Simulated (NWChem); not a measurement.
# What revPBE and B3LYP cost for CH7FOSi

CH7FOSi has 11 atoms, and is taken here as neutral and with spin multiplicity 1. A run at the B3LYP/def2-TZVP level (172 basis functions) took 54 s in NWChem, on 1 thread of an Intel Xeon 6975P-C (Granite Rapids). Every run below took under five minutes.

Neighbour distances include: Si–F 1.60 Å, Si–O 1.63 Å, Si–H 1.47 to 1.48 Å, O–H 0.96 Å. No bond of normal length joins SiH3OF and CH4, which come within 1.96 Å. Single point, computed with NWChem 7.3.0. Settings: def2-TZVP (172 functions). B3LYP took 54 s on 1 thread of an Intel Xeon 6975P-C (Granite Rapids). Result: energy −507.12335 hartree, dipole 1.45 D.

Another geometry was used too. Neighbour distances include: Si–F 1.60 Å, Si–O 1.63 Å, Si–H 1.47 to 1.48 Å, O–H 0.96 Å. No bond of normal length joins CH4 and SiH3OF, which come within 2.88 Å. Single point, computed with NWChem 7.3.0. Settings: jun-cc-pV(D+d)Z. revPBE took 70 s on 1 thread of an Intel Xeon Platinum 8259CL (Cascade Lake). Result: energy −506.85501 hartree.

The B3LYP/def2-TZVP run was launched with `nwchem ch7fosi.nw > ch7fosi.out`.

Each time is the wall time of a single run on a shared host, where other jobs can slow it. The results hold for the settings shown, and need not be converged.
